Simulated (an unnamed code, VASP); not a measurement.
How long does PBE0 take for CsCdCl3?

The system is a crystal of composition CsCdCl3. A run at the PBE0 level (5 atoms, 4×4×4 k mesh) finished in 23 min in VASP, with 4 MPI ranks on an AMD EPYC 7R13 (Zen 3).

Cell: 5 atoms, space group Pm-3m, edges of 5.257 Å, angles of 90°, 29.06 Å³ per atom. Single points, run with VASP 6.6.1. Settings: no spin polarisation.

Method  Basis                        k mesh  Gap (eV)  Pressure (GPa)  Wall time  Hardware
LDA     PAW (Cd, Cl, Cs_sv), 500 eV  6×6×6   1.48      −2.7            45 s       1 MPI rank, AMD EPYC 9R14 (Zen 4)
PBE     PAW (Cd, Cl, Cs_sv), 500 eV  6×6×6   1.78      1.4             46 s       1 MPI rank, AMD EPYC 9R14 (Zen 4)
r²SCAN  PAW (Cd, Cl, Cs_sv), 550 eV  6×6×6   2.46      0.2             3.2 min    1 MPI rank, AMD EPYC 9R14 (Zen 4)
PBE0    PAW (Cd, Cl, Cs_sv), 400 eV  4×4×4   3.82      0.3             23 min     4 MPI ranks, AMD EPYC 7R13 (Zen 3)

No ratio to PBE is drawn for r²SCAN or PBE0, since the runs differ in hardware or settings. The times of r²SCAN and PBE0 include a first step with PBE, which took 44 s and 13 s. A busy host probably lengthened the run of PBE0.

Starting cell: 5 atoms, space group Pm-3m, edges of 5.200 Å, angles of 90°, 28.12 Å³ per atom. Relaxations of cell and atoms, run with the unnamed code. Settings: a 6×6×6 k mesh; no spin polarisation. Hardware for each run: 1 thread of an Arm Neoverse V1.

Method  Basis        Relaxed volume (Å³/atom)  Gap (eV)  Notes
PBE     PAW, 420 eV  30.15                     1.72
r²SCAN  PAW, 500 eV  29.06                     2.48      also fields on a grid

Each step of the PBE0 run was launched with:
    mpirun -np 4 vasp_std > vasp.out

Each time is the wall time of a single run on a host shared with other jobs, which makes it rough. Gaps are read on the k mesh, which can miss the band edges. Results belong to these settings; their convergence is not shown here.
